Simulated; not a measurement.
# Timings for C3H8Cl3HfN: BLYP, CCSD(T) and more

C3H8Cl3HfN has 16 atoms, and is taken here as neutral and with spin multiplicity 1. A run at the CCSD(T)/def2-TZVPP level (418 basis functions) took 40 s, on one NVIDIA H100 GPU and 4 threads of an AMD EPYC 7R13 (Zen 3). Every run below took under a minute.

Neighbour distances include: Hf–Cl 2.34 to 2.35 Å, Hf–N 1.98 Å, Hf–C 2.88 Å, C–N 1.45 Å. Single points, computed with an electronic-structure code. Settings: core potential. Each run used one NVIDIA H100 GPU and 4 threads of an AMD EPYC 7R13 (Zen 3).

| Method | Basis | Energy (hartree) | Correlation energy (hartree) | HOMO–LUMO gap (eV) | Dipole (D) | Wall time | Notes |
| --- | --- | --- | --- | --- | --- | --- | --- |
| BLYP-D4 | def2-TZVPP (418 functions) | −1602.81814 | – | 3.75 | – | 6.5 s |  |
| revPBE-D4 | def2-TZVPP (418 functions) | −1602.68589 | – | 3.76 | – | 6.0 s |  |
| B97M-V | def2-TZVPP (418 functions) | −1602.55989 | – | 4.30 | – | 7.0 s |  |
| r²SCAN-D4 | def2-TZVPP (418 functions) | −1602.74476 | – | 4.16 | 3.53 | 6.5 s | also forces |
| BHLYP-D4 | def2-TZVPP (418 functions) | −1602.71780 | – | 8.07 | – | 5.5 s |  |
| HSE06-D4 | def2-TZVPP (418 functions) | −1602.20933 | – | 5.07 | – | 7.0 s |  |
| PBE0-D4 | def2-TZVPP (418 functions) | −1602.24462 | – | 5.85 | – | 9.0 s |  |
| PBE-QIDH | def2-TZVPP (418 functions) | −1601.88349 | – | – | – | 9.5 s | 19 frozen orbitals |
| MP2 | def2-TZVPD (401 functions) | −1600.66512 | −1.57650 | – | – | 13 s | 19 frozen orbitals |
| RPA@PBE | def2-TZVPP (418 functions) | −1601.60040 | −2.61174 | – | – | 11 s | 19 frozen orbitals |
| CCSD(T) | def2-TZVPP (418 functions) | −1600.86593 | −1.77253 | – | – | 40 s | 19 frozen orbitals |

No ratio to BLYP-D4/def2-TZVPP is drawn for the higher levels, because of different settings or a GPU on a shared host.

The CCSD(T)/def2-TZVPP run was launched with `dft run in.yaml --threads 4 --pin off --events-out ev --progress --plain --max-ram 66560MiB --backend cuda --devices 0, --max-vram 37GiB`.

Times are wall-clock times, each measured once on a host shared with other jobs, which makes it rough. Other jobs may have used the GPU too. The program was a development build of December 2026, and later builds may differ in speed. Unless noted, its times include a search for a lower state from other starts. The results hold for the settings shown, and need not be converged.
